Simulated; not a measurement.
# The cost of calculations on C8H20O4W

C8H20O4W (SMILES CC(C)(C)[O][WH](=[O])([OH])[O]C(C)(C)C) has 33 atoms, and is taken here as neutral and with spin multiplicity 1. A run at the PBE0-D4/def2-TZVP level (532 basis functions) took 9.0 s, on 8 threads of an Intel Xeon 6975P-C (Granite Rapids).

Neighbour distances include: W–O 1.72 to 1.92 Å, C–O 1.43 to 1.44 Å, C–C 1.53 to 1.54 Å, W–H 1.74 Å. Single point, computed with an electronic-structure code. Settings: def2-TZVP (532 functions); core potential. PBE0-D4 took 9.0 s on 8 threads of an Intel Xeon 6975P-C (Granite Rapids). Result: energy −684.61133 hartree.

Another geometry was used too. Neighbour distances include: W–O 1.70 to 1.95 Å, C–O 1.40 to 1.41 Å, C–C 1.54 Å, W–H 1.75 Å. Single point, run with an electronic-structure code. Settings: def2-SVP (300 functions); no search from other starts; core potential. r²SCAN-D4 took 3.3 s on 8 threads of an Intel Xeon 6975P-C (Granite Rapids). Result: energy −684.28040 hartree, HOMO–LUMO gap 3.35 eV.

The PBE0-D4/def2-TZVP run was launched with `dft run input.yaml --threads 8 --pin off --max-ram 27840MiB --events-out events.jsonl --progress --plain --runs-dir runs`.

Times are wall-clock times, each measured once on a host shared with other jobs, which makes it rough. The program was a development build of December 2026, and later builds may differ in speed. Unless noted, its times include a search for a lower state from other starts. The results hold for the settings shown, and need not be converged.
